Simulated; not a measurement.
# The cost of calculations on Si2SbH2Cl

Si2SbH2Cl (SMILES [SiH][SiH]=[Sb][Cl]) has 6 atoms, and is taken here as neutral and with spin multiplicity 1. A run at the r²SCAN-D4/def2-SVP level (90 basis functions) needed 6.3 s, on 1 thread of an AMD EPYC (Zen 3).

Neighbour distances: Sb–Cl 2.41 Å, Si–Sb 2.48 Å, Si–Si 2.23 Å, Si–H 1.48 to 1.50 Å. Single points, run with an electronic-structure code. Each one ran with 1 thread of an AMD EPYC (Zen 3).

| Method | Basis | Energy (hartree) | HOMO–LUMO gap (eV) | Wall time | Notes |
| --- | --- | --- | --- | --- | --- |
| r²SCAN-D4 | def2-SVP (90 functions) | −1280.28376 | 1.36 | 6.3 s | no search from other starts; core potential |
| HF | STO-3G (56 functions) | −7278.24871 | – | 2.3 s |  |

No cost ratio is given, since the runs differ in settings.

The r²SCAN-D4/def2-SVP run was launched with `dft run input.yaml --threads 1 --pin off --max-ram 2610MiB --events-out events.jsonl --progress --plain --runs-dir runs`.

Each time is the wall time of a single run on a host shared with other jobs, which makes it rough. The program was a development build of December 2026, and later builds may differ in speed. Unless noted, its times include a search for a lower state from other starts. Results belong to these settings; their convergence is not shown here.
